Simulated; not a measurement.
# BSiH7O4: results and run times by method

BSiH7O4 (SMILES O[SiH](O)O[BH2-][OH2+]) has 13 atoms, and is taken here as neutral and with spin multiplicity 1. A run at the CCSD(T)/def2-SVP level (123 basis functions) took 29 s, on 2 threads of an Arm Neoverse V2.

Neighbour distances include: Si–O 1.63 to 1.71 Å, B–O 1.45 to 1.66 Å, Si–H 1.47 Å, O–H 0.96 to 1.00 Å. Single points, run with an electronic-structure code. Each one ran with 2 threads of an Arm Neoverse V2.
- PBE0 (def2-SVPD, 192 functions; also forces): 9.0 s; energy −618.84222 hartree, HOMO–LUMO gap 7.54 eV, dipole 3.64 D
- MP2 (def2-TZVPP, 295 functions; 10 frozen orbitals): 11 s; energy −618.72091 hartree, correlation energy −1.21647 hartree
- CCSD(T) (def2-SVP, 123 functions; 10 frozen orbitals): 29 s; energy −617.99648 hartree, correlation energy −1.01684 hartree

No ratio to PBE0/def2-SVPD is drawn for MP2/def2-TZVPP or CCSD(T)/def2-SVP, since the runs differ in settings.

Another geometry was used too. Neighbour distances include: Si–O 1.58 to 1.66 Å, B–O 1.42 to 1.72 Å, Si–H 1.46 Å, O–H 0.95 to 0.98 Å. Single point, computed with an electronic-structure code. Settings: def2-SVP (123 functions); no search from other starts. r²SCAN-D4 took 3.3 s on 2 threads of an Arm Neoverse V2. Result: energy −619.08274 hartree, HOMO–LUMO gap 6.72 eV.

The CCSD(T)/def2-SVP run was launched with `dft run input.yaml --threads 2 --pin off --max-ram 5220MiB --events-out events.jsonl --progress --plain --runs-dir runs`.

Each time is the wall time of a single run on a shared host, where other jobs can slow it. The program was a development build of December 2026, and later builds may differ in speed. Unless noted, its times include a search for a lower state from other starts. The results hold for the settings shown, and need not be converged.
